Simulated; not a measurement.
# Timings for C2H5Si2: PBE, CCSD(T) and more

C2H5Si2 has 9 atoms, and is taken here with a charge of +1 and with spin multiplicity 1. A run at the CCSD(T)/def2-TZVPP level (216 basis functions) took 39 s, on 2 threads of an Intel Xeon 6975P-C (Granite Rapids). Every run below took under a minute.

Neighbour distances include: Si–Si 2.46 Å, Si–C 1.72 to 1.82 Å, C–C 1.49 Å, Si–H 1.47 to 1.54 Å. Single points, run with an electronic-structure code. Settings: def2-TZVPP (216 functions). Each one ran with 2 threads of an Intel Xeon 6975P-C (Granite Rapids).

| Method | Energy (hartree) | Correlation energy (hartree) | HOMO–LUMO gap (eV) | Wall time | Notes |
| --- | --- | --- | --- | --- | --- |
| PBE-D4 | −657.49880 | – | – | 2.3 s |  |
| r²SCAN-D4 | −657.78990 | – | – | 4.7 s |  |
| B3LYP-D4 | −657.94961 | – | – | 3.5 s |  |
| PBE0-D4 | −657.55816 | – | 5.04 | 4.2 s |  |
| ωB97M-V | −657.81605 | – | – | 8.5 s |  |
| CCSD(T) | −656.82178 | −0.60379 | – | 39 s | 12 frozen orbitals |

On like hardware and at like settings, r²SCAN-D4 took about 2.0 times as long as PBE-D4, ωB97M-V about 3.7 times and CCSD(T) about 17 times.

The CCSD(T) run was launched with `dft run in.yaml --threads 2 --pin off --events-out ev --progress --plain --max-ram 4352MiB`.

Times are wall-clock times, each measured once on a host shared with other jobs, which makes it rough. The times of the program are those of a development build of December 2026. Unless noted, its times include a search for a lower state from other starts. The results hold for the settings shown, and need not be converged.
